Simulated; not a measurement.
# Timings for SiSbNH6S: LDA, CCSD(T) and more

SiSbNH6S (SMILES [NH2][SbH][SiH2]S) has 10 atoms, and is taken here as neutral and with spin multiplicity 1. A run at the CCSD(T)/def2-TZVPP level (249 basis functions) needed 3.4 min, on 4 threads of an Arm Neoverse V2. Every run below took under five minutes.

Neighbour distances include: Si–Sb 2.59 Å, Sb–N 2.04 Å, Si–S 2.15 Å, Sb–H 1.71 Å. Single points, run with an electronic-structure code. Settings: core potential. Hardware for each run: 4 threads of an Arm Neoverse V2.

| Method | Basis | Energy (hartree) | Correlation energy (hartree) | HOMO–LUMO gap (eV) | Dipole (D) | Wall time | Notes |
| --- | --- | --- | --- | --- | --- | --- | --- |
| LDA | def2-TZVPP (249 functions) | −982.99455 | – | 3.90 | – | 1.4 s |  |
| BLYP-D4 | def2-TZVPP (249 functions) | −986.31715 | – | 3.95 | – | 2.3 s |  |
| B97M-V | def2-TZVPP (249 functions) | −986.19331 | – | 4.43 | – | 11 s |  |
| r²SCAN-D4 | def2-TZVPP (249 functions) | −986.38979 | – | 4.46 | 0.83 | 6.0 s | also forces |
| HSE06-D4 | def2-TZVPP (249 functions) | −986.04711 | – | 5.06 | – | 4.0 s |  |
| LC-ωPBE | def2-TZVPP (249 functions) | −986.17041 | – | 10.26 | – | 3.0 s |  |
| PBE0-D4 | def2-TZVPP (249 functions) | −986.06652 | – | – | – | 3.2 s |  |
| B2PLYP | def2-TZVPP (249 functions) | −985.87147 | – | – | – | 7.0 s | 15 frozen orbitals |
| MP2 | def2-QZVPP (459 functions) | −984.92530 | −1.15914 | – | – | 22 s | 15 frozen orbitals |
| RPA@PBE | def2-TZVPP (249 functions) | −985.08009 | −1.40067 | – | – | 6.5 s | 15 frozen orbitals |
| CCSD(T) | def2-TZVPP (249 functions) | −984.69162 | −0.95065 | – | – | 3.4 min | 15 frozen orbitals |

On like hardware and at like settings, B2PLYP/def2-TZVPP took about 4.8 times as long as LDA/def2-TZVPP, RPA@PBE/def2-TZVPP about 4.5 times and CCSD(T)/def2-TZVPP about 140 times. No ratio to LDA/def2-TZVPP is drawn for r²SCAN-D4/def2-TZVPP or MP2/def2-QZVPP, since the runs differ in settings.

The CCSD(T)/def2-TZVPP run was launched with `dft run in.yaml --threads 4 --pin off --events-out ev --progress --plain --max-ram 10444MiB`.

Times are wall-clock times, each measured once on a shared host, where other jobs can slow it. The program was a development build of December 2026, and later builds may differ in speed. Unless noted, its times include a search for a lower state from other starts. The results hold for the settings shown, and need not be converged.
